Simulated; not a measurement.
# The cost of calculations on CH3F2Y

CH3F2Y has 7 atoms, and is taken here with a charge of +1 and with spin multiplicity 2. A run at the CCSD(T)/def2-SVP level (88 basis functions) finished in 2.6 min, on 1 thread of an Arm Neoverse V2. Every run below took under five minutes.

Neighbour distances: Y–F 1.99 Å, Y–C 2.35 Å, C–H 1.10 Å. Single points, computed with an electronic-structure code. Settings: def2-SVP (88 functions); unrestricted; core potential. Hardware for each run: 1 thread of an Arm Neoverse V2.
- PBE: 14 s; energy −277.31841 hartree
- SVWN5: 7.8 s; energy −275.79058 hartree
- HF: 3.6 s; energy −276.05133 hartree
- MP2 (3 frozen orbitals): 3.9 s; energy −276.72369 hartree, correlation energy −0.67236 hartree
- CCSD(T) (3 frozen orbitals): 2.6 min; energy −276.76233 hartree, correlation energy −0.71100 hartree

No ratio to PBE is drawn for MP2 or CCSD(T), because of different settings or searches for a lower state. MP2 gives 95 % of the correlation energy of CCSD(T).

The CCSD(T) run was launched with `dft run input.yaml --threads 1 --pin off --max-ram 2610MiB --events-out events.jsonl --progress --plain --runs-dir runs`.

Each time is the wall time of a single run on a host shared with other jobs, which makes it rough. The times of the program are those of a development build of December 2026. Unless noted, its times include a search for a lower state from other starts. Results belong to these settings; their convergence is not shown here.
